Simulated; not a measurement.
# The cost of calculations on CoIn3

The system is a crystal of composition CoIn3. A relaxation of cell and atoms at the r²SCAN level (4 atoms, 6×6×6 k mesh) needed 94 s, on 1 thread of a virtual AMD Turin (Zen 5). Every run below took under five minutes.

Starting cell: 4 atoms, space group P4/mmm, edges of 4.176, 4.176 and 2.945 Å, angles of 90°, 12.84 Å³ per atom. Relaxation of cell and atoms, run with an electronic-structure code. Settings: plane waves to 500 eV with PAW; a 6×6×6 k mesh; no spin polarisation. r²SCAN took 94 s on 1 thread of a virtual AMD Turin (Zen 5). Result: relaxed volume 19.87 Å³/atom, no gap.

Starting cell: 4 atoms, edges of 4.248, 4.248 and 4.183 Å, angles of 90°, 18.87 Å³ per atom. Relaxation of cell and atoms, computed with an electronic-structure code. Settings: plane waves to 420 eV with PAW; a 10×10×10 k mesh; no spin polarisation. PBEsol took 69 s on 1 thread of an Arm Neoverse V2. Result: relaxed volume 18.89 Å³/atom, no gap.

The r²SCAN run was launched with `dft run input.yaml --threads 1 --pin off --max-ram 2560MiB --backend cpu --events-out ev --progress --plain --runs-dir out`.

Each time is the wall time of a single run on a shared host, where other jobs can slow it. The program was a development build of December 2026, and later builds may differ in speed. Results belong to these settings; their convergence is not shown here.
